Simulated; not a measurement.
# Timings for Ca4Si3N: PBE and r²SCAN

The system is a crystal of composition Ca4Si3N. A run at the r²SCAN level (8 atoms, 6×6×4 k mesh) took 38 s, on 1 thread of an Intel Xeon Platinum 8259CL (Cascade Lake). Every run below took under a minute.

Cell: 8 atoms, space group P4mm, edges of 4.985, 4.985 and 7.421 Å, angles of 90°, 23.05 Å³ per atom. Single points with forces and stress, run with an electronic-structure code. Settings: no spin polarisation. Each one ran with 1 thread of an Intel Xeon Platinum 8259CL (Cascade Lake).

| Method | Basis | k mesh | Gap (eV) | Pressure (GPa) | Largest force (eV/Å) | Wall time |
| --- | --- | --- | --- | --- | --- | --- |
| PBE | PAW, 420 eV | 4×4×4 | none | 0.0 | 0.015 | 10 s |
| r²SCAN | PAW, 500 eV | 6×6×4 | none | −0.4 | 0.383 | 38 s |

No ratio is drawn from the two times, since the runs differ in settings.

The r²SCAN run was launched with `dft run input.yaml --threads 1 --pin off --max-ram 2560MiB --backend cpu --events-out ev --progress --plain --runs-dir out`.

Times are wall-clock times, each measured once on a host shared with other jobs, which makes it rough. The times of the program are those of a development build of December 2026. The results hold for the settings shown, and need not be converged.
